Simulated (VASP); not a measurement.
# DySBr at 3 levels of theory: results, times and hardware

The system is a crystal of composition DySBr. A run at the r²SCAN+U level (6 atoms, 5×4×3 k mesh) needed 3.5 h in VASP, with 1 MPI rank on an AMD EPYC (Zen 5).

Cell: 6 atoms, space group Pmmn, edges of 4.068, 5.343 and 8.594 Å, angles of 90°, 31.13 Å³ per atom. Single points with forces, stress and populations, computed with VASP 6.6.1. Settings: a 5×4×3 k mesh; spin-polarised.

| Method | Basis | Gap (eV) | Pressure (GPa) | Largest force (eV/Å) | Net moment (μB) | Wall time | Hardware | Notes |
| --- | --- | --- | --- | --- | --- | --- | --- | --- |
| LDA+U | PAW (Br, Dy, S), 600 eV | 0.44 | −2.7 | 0.244 | 10.00 | 44 min | 1 MPI rank, AMD EPYC (Zen 3) | U = 1 eV on Dy; also fields on a grid |
| PBE+U | PAW (Br, Dy, S), 600 eV | 2.36 | 1.1 | 0.139 | 10.00 | 69 min | 1 MPI rank, Intel Xeon Platinum 8559C (Emerald Rapids) | U = 6 eV on Dy |
| r²SCAN+U | PAW (Br, Dy, S), 800 eV | 1.86 | 0.4 | 0.071 | 0.00 | 3.5 h | 1 MPI rank, AMD EPYC (Zen 5) | U = 2.5 eV on Dy |

No ratio to PBE+U is drawn for r²SCAN+U, since the runs differ in hardware and settings. The time of r²SCAN+U includes a first step with PBE, which took 68 min.

Each step of the r²SCAN+U run was launched with `mpirun -np 1 vasp_std > vasp.out`.

Times are wall-clock times, each measured once on a shared host, where other jobs can slow it. Gaps are read on the k mesh, which can miss the band edges. Some runs may not have reached the lowest state. The results hold for the settings shown, and need not be converged.
